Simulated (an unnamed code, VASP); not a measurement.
Au2Pb at 2 levels of theory: results, times and hardware

The system is a crystal of composition Au2Pb. A run at the r²SCAN level (3 atoms, 10×10×6 k mesh) took 11 min in VASP, with 1 MPI rank on an Intel Xeon Platinum 8488C (Sapphire Rapids).

Starting cell: 3 atoms, space group P-3m1, edges of 3.539, 3.539 and 5.318 Å, angles of 90°, 90° and 120°, 19.23 Å³ per atom. Relaxation of cell and atoms, computed with the unnamed code. Settings: plane waves to 420 eV with PAW; a 6×6×4 k mesh; no spin polarisation; PBE. Result: relaxed volume 24.53 Å³/atom, no gap.

Another cell: 3 atoms, space group P-3m1, edges of 3.838, 3.838 and 5.669 Å, angles of 90°, 90° and 120°, 24.11 Å³ per atom. Single point with forces and stress, run with VASP 6.6.1. Settings: plane waves to 520 eV with PAW (Au, Pb_d); a 10×10×6 k mesh; no spin polarisation. r²SCAN took 11 min with 1 MPI rank on an Intel Xeon Platinum 8488C (Sapphire Rapids). Result: no gap, pressure 37.2 GPa, largest force 5.371 eV/Å.

The forces show that the atoms are well away from equilibrium. The time of r²SCAN includes a first step with PBE, which took 2.3 min.

Each step of the r²SCAN run was launched with:
    mpirun -np 1 vasp_std > vasp.out

Times are wall-clock times, each measured once on a shared host, where other jobs can slow it. The unnamed code was a development build of December 2026. Results belong to these settings; their convergence is not shown here.
